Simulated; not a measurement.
# C2HGaO at 3 levels of theory: results, times and hardware

C2HGaO (SMILES OC#[C][Ga]) has 5 atoms, and is taken here as neutral and with spin multiplicity 1. A run at the CCSD(T)/def2-TZVPP level (155 basis functions) took 2.1 min, on 1 thread of an AMD EPYC (Zen 3). Every run below took under five minutes.

Neighbour distances: Ga–C 2.00 Å, C–O 1.31 Å, C–C 1.25 Å, O–H 0.98 Å. Single points, computed with an electronic-structure code. Each run used 1 thread of an AMD EPYC (Zen 3).

| Method | Basis | Energy (hartree) | Correlation energy (hartree) | HOMO–LUMO gap (eV) | Dipole (D) | Wall time | Notes |
| --- | --- | --- | --- | --- | --- | --- | --- |
| PBE0 | def2-TZVPD (177 functions) | −2076.44012 | – | 5.01 | 2.04 | 19 s | also forces |
| CCSD(T) | def2-TZVPP (155 functions) | −2075.18135 | −0.76981 | – | – | 2.1 min | 12 frozen orbitals |

No cost ratio is given, since the runs differ in settings.

Another geometry was used too. Neighbour distances: Ga–C 2.07 Å, C–O 1.32 Å, C–C 1.22 Å, O–H 0.96 Å. Single point, computed with an electronic-structure code. Settings: def2-SVP (79 functions); no search from other starts. r²SCAN-D4 took 4.2 s on 1 thread of an AMD EPYC (Zen 3). Result: energy −2076.34787 hartree.

The CCSD(T)/def2-TZVPP run was launched with `dft run input.yaml --threads 1 --pin off --max-ram 2610MiB --events-out events.jsonl --progress --plain --runs-dir runs`.

Times are wall-clock times, each measured once on a host shared with other jobs, which makes it rough. The times of the program are those of a development build of December 2026. Unless noted, its times include a search for a lower state from other starts. The results hold for the settings shown, and need not be converged.
